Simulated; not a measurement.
# Timings for Ga2N2H6: LDA, CCSD(T) and more

Ga2N2H6 (SMILES [NH2][GaH][NH][GaH2]) has 10 atoms, and is taken here as neutral and with spin multiplicity 1. A run at the CCSD(T)/def2-TZVPP level (242 basis functions) needed 60 s, on 4 threads of an AMD EPYC 9R45 (Zen 5). Every run below took under five minutes.

Neighbour distances: Ga–N 1.81 to 1.84 Å, Ga–H 1.56 to 1.57 Å, N–H 1.00 to 1.01 Å. Single points, computed with an electronic-structure code. Each run used 4 threads of an AMD EPYC 9R45 (Zen 5).

| Method | Basis | Energy (hartree) | Correlation energy (hartree) | HOMO–LUMO gap (eV) | Dipole (D) | Wall time | Notes |
| --- | --- | --- | --- | --- | --- | --- | --- |
| LDA | def2-TZVPP (242 functions) | −3955.92909 | – | 3.85 | – | 0.55 s |  |
| revPBE-D4 | def2-TZVPP (242 functions) | −3962.61641 | – | 3.96 | – | 0.80 s |  |
| B97M-V | def2-TZVPP (242 functions) | −3962.16254 | – | 4.29 | – | 2.8 s |  |
| r²SCAN-D4 | def2-TZVPP (242 functions) | −3962.83543 | – | 4.46 | 0.36 | 1.6 s | also forces |
| BHLYP-D4 | def2-TZVPP (242 functions) | −3962.80818 | – | 7.98 | – | 1.4 s |  |
| HSE06-D4 | def2-TZVPP (242 functions) | −3962.27563 | – | 5.24 | – | 1.4 s |  |
| PBE0-D4 | def2-TZVPP (242 functions) | −3962.28323 | – | 6.01 | – | 1.3 s |  |
| PBE-QIDH | def2-TZVPP (242 functions) | −3961.59275 | – | – | – | 2.2 s | 20 frozen orbitals |
| MP2 | def2-QZVPP (472 functions) | −3960.49571 | −1.42294 | – | – | 8.5 s | 20 frozen orbitals |
| RPA@PBE | def2-TZVPP (242 functions) | −3960.31516 | −1.41390 | – | – | 2.2 s | 20 frozen orbitals |
| CCSD(T) | def2-TZVPP (242 functions) | −3959.93217 | −0.94672 | – | – | 60 s | 20 frozen orbitals |

With matching settings and hardware, PBE-QIDH/def2-TZVPP took about 0.80 times as long as B97M-V/def2-TZVPP, RPA@PBE/def2-TZVPP about 0.82 times and CCSD(T)/def2-TZVPP about 22 times. A ratio under one can come from fewer iterations or a quieter host. No ratio to B97M-V/def2-TZVPP is drawn for MP2/def2-QZVPP, since the runs differ in settings.

The CCSD(T)/def2-TZVPP run was launched with `dft run in.yaml --threads 4 --pin off --events-out ev --progress --plain --max-ram 10444MiB`.

Each time is the wall time of a single run on a shared host, where other jobs can slow it. The program was a development build of December 2026, and later builds may differ in speed. Unless noted, its times include a search for a lower state from other starts. The results hold for the settings shown, and need not be converged.
